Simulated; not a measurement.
# The cost of calculations on CH6NNaOSi

CH6NNaOSi has 11 atoms, and is taken here as neutral and with spin multiplicity 1. A run at the r²SCAN-D4/def2-SVP level (105 basis functions) finished in 2.6 s, on 2 threads of an Arm Neoverse V1. Every run below took under ten seconds.

Neighbour distances include: Na–Si 3.25 Å, Si–O 1.63 Å, Si–N 1.73 Å, Na–O 2.62 Å. Single points, run with an electronic-structure code. Each one ran with 2 threads of an Arm Neoverse V1.

| Method | Basis | Energy (hartree) | Wall time | Notes |
| --- | --- | --- | --- | --- |
| r²SCAN-D4 | def2-SVP (105 functions) | −623.02584 | 2.6 s | no search from other starts |
| HF | STO-3G (39 functions) | −613.82228 | 0.18 s |  |

No ratio is drawn from the two times, since the runs differ in settings.

The r²SCAN-D4/def2-SVP run was launched with `dft run input.yaml --threads 2 --pin off --max-ram 4350MiB --events-out events.jsonl --progress --plain --runs-dir runs`.

Each time is the wall time of a single run on a host shared with other jobs, which makes it rough. The times of the program are those of a development build of December 2026. Unless noted, its times include a search for a lower state from other starts. The results hold for the settings shown, and need not be converged.
